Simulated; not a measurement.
# Timings for CH2LiS: PBE, CCSD(T) and more

CH2LiS has 5 atoms, and is taken here as neutral and with spin multiplicity 2. A run at the CCSD(T)/def2-TZVPP level (120 basis functions) needed 23 s, on 2 threads of an Arm Neoverse V1.

Neighbour distances include: C–S 1.76 Å, Li–S 2.36 Å, Li–C 1.89 Å, S–H 1.36 Å. Single points, run with an electronic-structure code. Settings: def2-TZVPP (120 functions); unrestricted. Each one ran with 2 threads of an Arm Neoverse V1.

| Method | Energy (hartree) | Correlation energy (hartree) | Wall time | Notes |
| --- | --- | --- | --- | --- |
| PBE-D4 | −444.72892 | – | 2.3 s |  |
| r²SCAN-D4 | −444.92071 | – | 4.7 s |  |
| B3LYP-D4 | −445.00641 | – | 2.6 s |  |
| PBE0-D4 | −444.76840 | – | 2.5 s |  |
| ωB97M-V | −444.91966 | – | 9.5 s |  |
| CCSD(T) | −444.39177 | −0.41876 | 23 s | 6 frozen orbitals |

No ratio to PBE-D4 is drawn for the higher levels, because of different settings or searches for a lower state.

The CCSD(T) run was launched with `dft run in.yaml --threads 2 --pin off --events-out ev --progress --plain --max-ram 4352MiB`.

Each time is the wall time of a single run on a shared host, where other jobs can slow it. The times of the program are those of a development build of December 2026. Unless noted, its times include a search for a lower state from other starts. The results hold for the settings shown, and need not be converged.
